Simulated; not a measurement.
# Timings for C45H50O10: PBE, RPA@r²SCAN and more

C45H50O10 has 105 atoms, and is taken here with a charge of +1 and with spin multiplicity 2. A run at the RPA@r²SCAN/6-31G level (595 basis functions) took 2.0 min, on one NVIDIA H100 GPU and 11 threads of an AMD EPYC 7R13 (Zen 3). Every run below took under five minutes.

Neighbour distances: C–O 1.37 to 1.41 Å, C–C 1.40 to 1.52 Å, C–H 1.10 to 1.12 Å. Single points, run with an electronic-structure code. Settings: def2-SVP (1020 functions); unrestricted; no search from other starts; density fitting. Each one ran with one NVIDIA H100 GPU and 11 threads of an AMD EPYC 7R13 (Zen 3).

| Method | Energy (hartree) | Wall time | Notes |
| --- | --- | --- | --- |
| BLYP-D4 | −2494.35806 | 17 s | started from an earlier run |
| PBE-D4 | −2492.17350 | 15 s | started from an earlier run |
| PBE0-D4 | −2492.31580 | 25 s |  |

No ratio to PBE-D4 is drawn for PBE0-D4, since the runs differ in settings.

Another geometry was used too. Neighbour distances: C–O 1.53 to 1.58 Å, C–C 1.57 to 1.70 Å, C–H 1.23 to 1.25 Å. The geometry need not be a minimum. Single point, run with an electronic-structure code. Settings: 6-31G (595 functions); unrestricted; density fitting. RPA@r²SCAN (55 frozen orbitals) took 2.0 min on one NVIDIA H100 GPU and 11 threads of an AMD EPYC 7R13 (Zen 3). Result: energy −2486.82255 hartree, correlation energy −8.70581 hartree.

The RPA@r²SCAN/6-31G run was launched with `dft run in.yaml --threads 11 --pin off --events-out ev --progress --plain --max-ram 174080MiB --backend cuda --devices 0, --max-vram 75GiB`.

Each time is the wall time of a single run on a host shared with other jobs, which makes it rough. The times of the program are those of a development build of December 2026. Unless noted, its times include a search for a lower state from other starts. The results hold for the settings shown, and need not be converged.
